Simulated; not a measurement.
# The cost of calculations on C8H8O

C8H8O has 17 atoms, and is taken here with a charge of −1 and with spin multiplicity 2. A run at the RPA@PBE/def2-SVP level (166 basis functions) took 7.5 s, on 8 threads of an Arm Neoverse V2. Every run below took under a minute.

Neighbour distances: C–O 1.40 Å, C–C 1.38 to 1.45 Å, O–H 0.96 Å, C–H 1.09 to 1.10 Å. Single points, run with an electronic-structure code. Settings: def2-SVP (166 functions); unrestricted. Each run used 8 threads of an Arm Neoverse V2.

| Method | Energy (hartree) | Correlation energy (hartree) | Wall time | Notes |
| --- | --- | --- | --- | --- |
| BLYP | −384.39935 | – | 3.3 s |  |
| PBE | −384.08608 | – | 3.3 s |  |
| r²SCAN | −384.34265 | – | 7.5 s |  |
| HF | −382.10270 | – | 6.0 s |  |
| B3LYP | −384.56485 | – | 4.2 s |  |
| PBE0-D4 | −384.13185 | – | 4.2 s |  |
| ωB97M-V | −384.39540 | – | 14 s |  |
| B2PLYP | −384.13876 | – | 7.2 s | 9 frozen orbitals |
| MP2 | −383.31451 | −1.21181 | 5.7 s | 9 frozen orbitals |
| RPA@PBE | −383.97470 | −1.94888 | 7.5 s | 9 frozen orbitals |

No ratio to PBE is drawn for the higher levels, because of searches for a lower state. ⟨S²⟩ of the unrestricted determinant reaches 1.13, against 0.75 for a pure spin state.

The RPA@PBE run was launched with `dft run run.yaml --threads 8 --pin off --max-ram 17400MiB --events-out events.jsonl --progress --plain --runs-dir runs`.

Each time is the wall time of a single run on a host shared with other jobs, which makes it rough. The program was a development build of December 2026, and later builds may differ in speed. Unless noted, its times include a search for a lower state from other starts. Results belong to these settings; their convergence is not shown here.
